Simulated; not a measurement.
# The cost of calculations on CH3AlGaSi

CH3AlGaSi has 7 atoms, and is taken here as neutral and with spin multiplicity 2. A run at the CCSD(T)/def2-SVP level (97 basis functions) finished in 27 s, on 2 threads of an Intel Xeon Platinum 8375C (Ice Lake). Every run below took under a minute.

Neighbour distances include: Ga–Al 2.77 Å, Ga–C 2.21 Å, Al–Si 2.52 Å, Si–C 1.79 Å. Single points, computed with an electronic-structure code. Settings: unrestricted. Each run used 2 threads of an Intel Xeon Platinum 8375C (Ice Lake).

| Method | Basis | Energy (hartree) | Correlation energy (hartree) | Wall time | Notes |
| --- | --- | --- | --- | --- | --- |
| MP2 | def2-TZVPP (205 functions) | −2494.21784 | −0.55073 | 28 s | 20 frozen orbitals |
| CCSD(T) | def2-SVP (97 functions) | −2493.71913 | −0.53179 | 27 s | 20 frozen orbitals |

No ratio is drawn from the two times, since the runs differ in settings.

The CCSD(T)/def2-SVP run was launched with `dft run input.yaml --threads 2 --pin off --max-ram 4350MiB --events-out events.jsonl --progress --plain --runs-dir runs`.

Times are wall-clock times, each measured once on a host shared with other jobs, which makes it rough. The times of the program are those of a development build of December 2026. Unless noted, its times include a search for a lower state from other starts. Results belong to these settings; their convergence is not shown here.
